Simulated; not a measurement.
# Timings for Mn2C: PBEsol and r²SCAN

The system is a crystal of composition Mn2C. A relaxation of cell and atoms at the r²SCAN level (3 atoms, 12×12×12 k mesh) needed 2.3 min, on 1 thread of a virtual AMD Turin (Zen 5).

Starting cell: 3 atoms, space group R-3m, edges of 4.768 Å, angles of 34.9°, 10.54 Å³ per atom. Relaxation of cell and atoms, run with an electronic-structure code. Further output: populations. Settings: plane waves to 500 eV with PAW; a 12×12×12 k mesh; spin-polarised. r²SCAN took 2.3 min on 1 thread of a virtual AMD Turin (Zen 5). Result: relaxed volume 10.53 Å³/atom, no gap, net moment 5.22 μB.

Starting cell: 3 atoms, space group R-3m, edges of 4.721 Å, angles of 34.9°, 10.26 Å³ per atom. Relaxation of cell and atoms, run with an electronic-structure code. Further output: populations. Settings: plane waves to 420 eV with PAW; an 18×18×18 k mesh; spin-polarised. PBEsol took 17 min on 1 thread of an Intel Xeon Platinum 8259CL (Cascade Lake). Result: relaxed volume 8.76 Å³/atom, no gap.

The r²SCAN run was launched with `dft run input.yaml --threads 1 --pin off --max-ram 2560MiB --backend cpu --events-out ev --progress --plain --runs-dir out`.

Times are wall-clock times, each measured once on a host shared with other jobs, which makes it rough. The times of the program are those of a development build of December 2026. With spin, its times can include a search for a lower state. Some runs may not have reached the lowest state. Results belong to these settings; their convergence is not shown here.
